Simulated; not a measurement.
# The cost of calculations on C7H4O2

C7H4O2 (SMILES O=C=C1C=CC=CC1=O) has 13 atoms, and is taken here as neutral and with spin multiplicity 1. A run at the B2PLYP/def2-TZVPP level took 5.1 s, on 8 threads of an Intel Xeon Platinum 8488C (Sapphire Rapids). Every run below took under ten seconds.

Neighbour distances: C–O 1.14 to 1.22 Å, C–C 1.34 to 1.49 Å, C–H 1.08 to 1.09 Å. Single points, computed with an electronic-structure code. Settings: def2-TZVPP. Each run used 8 threads of an Intel Xeon Platinum 8488C (Sapphire Rapids).

| Method | Energy (hartree) | Wall time | Notes |
| --- | --- | --- | --- |
| LDA | −416.20600 | 1.2 s |  |
| PBE-D4 | −419.24899 | 1.7 s |  |
| r²SCAN-D4 | −419.50326 | 2.6 s |  |
| B3LYP-D4 | −419.74720 | 2.4 s |  |
| PBE0-D4 | −419.25148 | 2.2 s |  |
| ωB97M-V | −419.58565 | 5.0 s |  |
| B2PLYP | −419.39630 | 5.1 s | 9 frozen orbitals |

On like hardware and at like settings, r²SCAN-D4 took about 1.5 times as long as PBE-D4, ωB97M-V about 2.9 times and B2PLYP about 3.0 times.

The B2PLYP run was launched with `dft run input.yaml --threads 8 --pin off --max-ram 22528MiB --backend cpu --events-out ev --progress --plain --runs-dir out`.

Each time is the wall time of a single run on a shared host, where other jobs can slow it. The program was a development build of December 2026, and later builds may differ in speed. Unless noted, its times include a search for a lower state from other starts. Results belong to these settings; their convergence is not shown here.
